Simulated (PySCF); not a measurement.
# BiNH6 at 2 levels of theory: results, times and hardware

BiNH6 has 8 atoms, and is taken here as neutral and with spin multiplicity 1. A run at the TPSS level (70 basis functions) finished in 16 s in PySCF, on 2 threads of an Intel Xeon at 2.5 GHz (Skylake/Cascade Lake), building on an earlier run. Every run below took under a minute.

Neighbour distances: Bi–H 1.80 Å, N–H 1.02 Å. No bond of normal length joins BiH3 and NH3, which come within 3.87 Å. Single points with forces, computed with PySCF 2.14.0. Settings: Bi def2-SVP with ECP60, H def2-SVP, N def2-SVP (70 functions); density fitting; started from an earlier run. Each run used 2 threads of an Intel Xeon at 2.5 GHz (Skylake/Cascade Lake).

| Method | Energy (hartree) | HOMO–LUMO gap (eV) | Dipole (D) | Wall time |
| --- | --- | --- | --- | --- |
| PBE | −272.84727 | 5.26 | 3.57 | 9.6 s |
| TPSS | −272.85182 | 5.51 | 3.71 | 16 s |

No ratio is drawn from the two times, because of a start from an earlier run.

The TPSS run was launched with `OMP_NUM_THREADS=2 python run.py`.

Each time is the wall time of a single run on a shared host, where other jobs can slow it. The results hold for the settings shown, and need not be converged.
